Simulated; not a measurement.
The cost of calculations on CePd5Al2

The system is a crystal of composition CePd5Al2. A run at the r²SCAN level (8 atoms, 11×11×11 k mesh) finished in 17 min, on 2 threads of an Intel Xeon Platinum 8259CL (Cascade Lake).

Cell: 8 atoms, space group I4/mmm, edges of 8.019 Å, angles of 149.9°, 149.9° and 43.1°, 16.16 Å³ per atom. Single points with forces, stress and populations, run with an electronic-structure code. Settings: spin-polarised.

Method  Basis                         k mesh    Gap (eV)  Pressure (GPa)  Net moment (μB)  Wall time  Hardware                                              Notes
PBE     PAW, 420 eV                   14×14×14  none      2.8             0.46             27 min     2 threads, Arm Neoverse N1                            also analysis of states
r²SCAN  PAW (an earlier set), 500 eV  11×11×11  none      0.4             0.83             17 min     2 threads, Intel Xeon Platinum 8259CL (Cascade Lake)  also field gradients

No ratio is drawn from the two times, since the runs differ in hardware and settings.

The r²SCAN run was launched with:
    dft run input.yaml --threads 2 --pin off --max-ram 5120MiB --backend cpu --events-out ev --progress --plain --runs-dir out

Times are wall-clock times, each measured once on a shared host, where other jobs can slow it. The program was a development build of December 2026, and later builds may differ in speed. With spin, its times can include a search for a lower state. Some runs may not have reached the lowest state. Results belong to these settings; their convergence is not shown here.
